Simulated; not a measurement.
# MgF2 at 2 levels of theory: results, times and hardware

The system is a crystal of composition MgF2. A relaxation of cell and atoms at the r²SCAN level (6 atoms, 6×6×4 k mesh) finished in 74 s, on 1 thread of an Arm Neoverse V1.

Starting cell: 6 atoms, space group P4_2/nmc, edges of 3.600, 3.600 and 5.182 Å, angles of 90°, 11.19 Å³ per atom. Relaxations of cell and atoms, computed with an electronic-structure code. Settings: a 6×6×4 k mesh; no spin polarisation.
- PBE (plane waves to 420 eV with PAW): 24 s on 1 thread of an Intel Xeon at 2.6 GHz (Ice Lake); relaxed volume 11.25 Å³/atom, gap 6.57 eV
- r²SCAN (plane waves to 500 eV with PAW): 74 s on 1 thread of an Arm Neoverse V1; relaxed volume 10.51 Å³/atom, gap 7.80 eV

No cost ratio is given, since the runs differ in hardware and settings.

The r²SCAN run was launched with `dft run input.yaml --threads 1 --pin off --max-ram 3072MiB --backend cpu --events-out ev --progress --plain --runs-dir out`.

Each time is the wall time of a single run on a shared host, where other jobs can slow it. The times of the program are those of a development build of December 2026. Gaps are read on the k mesh, which can miss the band edges. Results belong to these settings; their convergence is not shown here.
